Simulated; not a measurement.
# C4H5BrN2Si at 3 levels of theory: results, times and hardware

C4H5BrN2Si (SMILES [SiH3]c1cnc(Br)nc1) has 13 atoms, and is taken here as neutral and with spin multiplicity 1. A run at the CCSD(T)/def2-SVP level (159 basis functions) needed 2.8 min, on 2 threads of an Intel Xeon at 2.5 GHz (Skylake/Cascade Lake). Every run below took under five minutes.

Neighbour distances include: C–Br 1.90 Å, Si–C 1.88 Å, C–N 1.33 to 1.34 Å, C–C 1.41 Å. Single points, run with an electronic-structure code. Hardware for each run: 2 threads of an Intel Xeon at 2.5 GHz (Skylake/Cascade Lake).
- MP2 (def2-TZVPP, 346 functions; 20 frozen orbitals): 66 s; energy −3126.13032 hartree, correlation energy −1.40859 hartree
- CCSD(T) (def2-SVP, 159 functions; 20 frozen orbitals): 2.8 min; energy −3125.25279 hartree, correlation energy −1.24581 hartree

No ratio is drawn from the two times, since the runs differ in settings.

Another geometry was used too. Neighbour distances include: C–Br 1.88 Å, Si–C 1.89 Å, C–N 1.31 to 1.32 Å, C–C 1.39 Å. Single point, run with an electronic-structure code. Settings: def2-SVP (159 functions); no search from other starts. r²SCAN-D4 took 7.8 s on 2 threads of an Intel Xeon at 2.5 GHz (Skylake/Cascade Lake). Result: energy −3127.79041 hartree, HOMO–LUMO gap 3.97 eV.

The CCSD(T)/def2-SVP run was launched with `dft run input.yaml --threads 2 --pin off --max-ram 5220MiB --events-out events.jsonl --progress --plain --runs-dir runs`.

Times are wall-clock times, each measured once on a host shared with other jobs, which makes it rough. The program was a development build of December 2026, and later builds may differ in speed. Unless noted, its times include a search for a lower state from other starts. Results belong to these settings; their convergence is not shown here.
